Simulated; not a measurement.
The cost of calculations on C2H6CrNO2

C2H6CrNO2 has 12 atoms, and is taken here as neutral and with spin multiplicity 2. A run at the MP2/def2-QZVPP level (558 basis functions) took 51 s, on one NVIDIA H100 GPU and 1 thread of an AMD EPYC 7R13 (Zen 3).

Neighbour distances: Cr–O 1.56 Å, Cr–N 1.80 Å, C–N 1.44 Å, C–H 1.10 to 1.11 Å. Single points, run with an electronic-structure code. Settings: unrestricted. Each one ran with one NVIDIA H100 GPU and 1 thread of an AMD EPYC 7R13 (Zen 3).

Method   Basis                       Energy (hartree)  Correlation energy (hartree)  Wall time  Notes
PBE      def2-TZVP (236 functions)   −1329.14235       –                             4.7 s
r²SCAN   def2-TZVP (236 functions)   −1329.50025       –                             8.5 s
B3LYP    def2-TZVP (236 functions)   −1329.66710       –                             6.0 s
PBE0     def2-TZVP (236 functions)   −1329.08926       –                             7.0 s
ωB97M-V  def2-TZVP (236 functions)   −1329.43362       –                             11 s
B2PLYP   def2-TZVP (236 functions)   −1329.16622       –                             9.5 s      14 frozen orbitals
MP2      def2-QZVPP (558 functions)  −1328.00563       −1.27212                      51 s       14 frozen orbitals

No ratio to PBE/def2-TZVP is drawn for the higher levels, because of different settings or searches for a lower state. ⟨S²⟩ of the unrestricted determinant reaches 2.34, against 0.75 for a pure spin state.

The MP2/def2-QZVPP run was launched with:
    dft run in.yaml --threads 1 --pin off --events-out ev --progress --plain --max-ram 24576MiB --backend cuda --devices 0, --max-vram 18GiB

Each time is the wall time of a single run on a host shared with other jobs, which makes it rough. Other jobs may have used the GPU too. The program was a development build of December 2026, and later builds may differ in speed. Unless noted, its times include a search for a lower state from other starts. The results hold for the settings shown, and need not be converged.
